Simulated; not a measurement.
# CH3SiSn at 2 levels of theory: results, times and hardware

CH3SiSn (SMILES C=[Si]=[SnH+]) has 6 atoms, and is taken here with a charge of +1 and with spin multiplicity 1. A run at the r²SCAN-D4/def2-SVP level (73 basis functions) finished in 1.0 s, on 2 threads of an Arm Neoverse V2. Every run below took under ten seconds.

Neighbour distances: Sn–Si 2.77 Å, Si–C 1.77 Å, Sn–H 2.03 Å, C–H 1.08 Å. Single points, run with an electronic-structure code. Hardware for each run: 2 threads of an Arm Neoverse V2.

| Method | Basis | Energy (hartree) | Wall time | Notes |
| --- | --- | --- | --- | --- |
| r²SCAN-D4 | def2-SVP (73 functions) | −543.18205 | 1.0 s | no search from other starts; core potential |
| HF | STO-3G (44 functions) | −6287.63288 | 0.38 s |  |

No ratio is drawn from the two times, since the runs differ in settings.

The r²SCAN-D4/def2-SVP run was launched with `dft run input.yaml --threads 2 --pin off --max-ram 4350MiB --events-out events.jsonl --progress --plain --runs-dir runs`.

Times are wall-clock times, each measured once on a host shared with other jobs, which makes it rough. The times of the program are those of a development build of December 2026. Unless noted, its times include a search for a lower state from other starts. Results belong to these settings; their convergence is not shown here.
